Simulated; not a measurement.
# What PBEsol and HSE06 cost for GaAl3Sb4

The system is a periodic cell of composition GaAl3Sb4. A run at the HSE06 level (64 atoms, 1×1×1 shifted k mesh) took 1.7 min, on one NVIDIA H100 GPU and 4 threads of an AMD EPYC 7R13 (Zen 3). Every run below took under five minutes.

Cell: 64 atoms, space group P1, edges of 12.290 Å, angles of 90°, 29.01 Å³ per atom. Single point with forces, populations, fields on a grid and analysis of states, run with an electronic-structure code. Settings: plane waves to 420 eV with PAW; a 1×1×1 shifted k mesh; no spin polarisation; symmetry off. HSE06 took 1.7 min on one NVIDIA H100 GPU and 4 threads of an AMD EPYC 7R13 (Zen 3). Result: gap 2.01 eV, largest force 0.065 eV/Å.

Starting cell: 64 atoms, space group P1, edges of 12.293 Å, angles of 90°, 29.02 Å³ per atom. Relaxation of the atoms and part of the cell, run with an electronic-structure code. Further output: populations. Settings: plane waves to 420 eV with PAW; a 1×1×1 shifted k mesh; no spin polarisation; symmetry off. PBEsol took 41 s on one NVIDIA H100 GPU and 4 threads of an AMD EPYC 7R13 (Zen 3). Result: relaxed volume 29.01 Å³/atom, gap 1.27 eV.

The HSE06 run was launched with `dft run in.yaml --threads 4 --pin off --max-ram 61750MiB --runs-dir r --events-out ev --progress --plain --backend cuda --devices 0, --max-vram 37GiB`.

Each time is the wall time of a single run on a shared host, where other jobs can slow it. Other jobs may have used the GPU too. The times of the program are those of a development build of December 2026. Gaps are read on the k mesh, which can miss the band edges. Results belong to these settings; their convergence is not shown here.
